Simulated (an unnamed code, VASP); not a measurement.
# Ni2N at 2 levels of theory: results, times and hardware

The system is a crystal of composition Ni2N. A relaxation of cell and atoms at the r²SCAN level (3 atoms, 18×18×18 k mesh) took 2.6 min in the unnamed code, on 1 thread of an Intel Xeon Platinum 8259CL (Cascade Lake).

Starting cell: 3 atoms, space group R-3m, edges of 4.574 Å, angles of 34.9°, 9.34 Å³ per atom. Relaxation of cell and atoms, computed with the unnamed code. Settings: plane waves to 500 eV with PAW; an 18×18×18 k mesh; no spin polarisation. r²SCAN took 2.6 min on 1 thread of an Intel Xeon Platinum 8259CL (Cascade Lake). Result: relaxed volume 9.34 Å³/atom, no gap.

Another cell: 3 atoms, space group R-3m, edges of 5.767 Å, angles of 29.1°, 13.36 Å³ per atom. Single point with forces, stress, populations and fields on a grid, run with VASP 6.6.1. Settings: plane waves to 600 eV with PAW (N, Ni); a 9×9×9 k mesh; spin-polarised; PBEsol, with 1 MPI rank on an AMD EPYC 7R13 (Zen 3). Result: no gap, pressure −21.9 GPa, largest force 1.199 eV/Å.

The forces show that the atoms are well away from equilibrium. A busy host probably lengthened the run of PBEsol.

The r²SCAN run was launched with `dft run input.yaml --threads 1 --pin off --max-ram 2560MiB --backend cpu --events-out ev --progress --plain --runs-dir out`.

Times are wall-clock times, each measured once on a shared host, where other jobs can slow it. The times of the unnamed code are those of a development build of December 2026. Some runs may not have reached the lowest state. The results hold for the settings shown, and need not be converged.
